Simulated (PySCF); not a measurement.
# What HF and M06-L cost for TmSF

TmSF has 3 atoms, and is taken here as neutral and with spin multiplicity 1. A run at the M06-L level (65 basis functions) finished in 2.8 s in PySCF, on 2 threads of an Intel Xeon Platinum 8488C (Sapphire Rapids), building on an earlier run. Every run below took under ten seconds.

Neighbour distances: Tm–S 2.30 Å, Tm–F 1.97 Å. Single points with forces, computed with PySCF 2.14.0. Settings: Tm lcecp-1-SVP with ECP58, S def2-SVP, F def2-SVP (65 functions); density fitting; 12 f electrons in the core, outside the multiplicity; started from an earlier run. Each run used 2 threads of an Intel Xeon Platinum 8488C (Sapphire Rapids).
- M06-L: 2.8 s; energy −536.76235 hartree, HOMO–LUMO gap 2.45 eV, dipole 8.02 D
- HF: 0.90 s; energy −535.25754 hartree, HOMO–LUMO gap 7.12 eV, dipole 9.62 D

No cost ratio is given, because of a start from an earlier run.

The M06-L run was launched with `OMP_NUM_THREADS=2 python run.py`.

Times are wall-clock times, each measured once on a shared host, where other jobs can slow it. Results belong to these settings; their convergence is not shown here.
